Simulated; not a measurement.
# YHf31O64 at 2 levels of theory: results, times and hardware

The system is a supercell of composition YHf31O64. A run at the HSE06 level (96 atoms, 1×1×1 shifted k mesh) took 1.9 min, on one NVIDIA GB200 GPU and 8 threads of an Arm Neoverse V2. Every run below took under five minutes.

Cell: 96 atoms, edges of 10.192, 10.353 and 10.541 Å, angles of 90°, 99.6° and 90°, 11.42 Å³ per atom. Single point with forces, populations and analysis of states, computed with an electronic-structure code. Settings: plane waves to 420 eV with PAW; a 1×1×1 shifted k mesh; spin-polarised; symmetry off. HSE06 took 1.9 min on one NVIDIA GB200 GPU and 8 threads of an Arm Neoverse V2. Result: gap 0.42 eV, largest force 0.312 eV/Å, net moment 1.00 μB.

At one k point in this cell, the results of HSE06 may be off.

Starting cell: 96 atoms, edges of 10.192, 10.353 and 10.541 Å, angles of 90°, 99.6° and 90°, 11.42 Å³ per atom. Its atoms' positions may differ from those above. Relaxation of the atoms, computed with an electronic-structure code. Further output: populations. Settings: plane waves to 420 eV with PAW; a 1×1×1 shifted k mesh; spin-polarised; symmetry off. PBEsol took 9.2 s on one NVIDIA GB200 GPU and 8 threads of an Arm Neoverse V2. Result: gap 0.06 eV, net moment 0.96 μB.

The HSE06 run was launched with `dft run in.yaml --threads 8 --pin off --max-ram 118750MiB --runs-dir r --events-out ev --progress --plain --backend cuda --devices 0, --max-vram 170GiB`.

Times are wall-clock times, each measured once on a host shared with other jobs, which makes it rough. Other jobs may have used the GPU too. The program was a development build of December 2026, and later builds may differ in speed. With spin, its times can include a search for a lower state. Gaps lie between the cell's highest filled and lowest empty level on the k mesh. The results hold for the settings shown, and need not be converged.
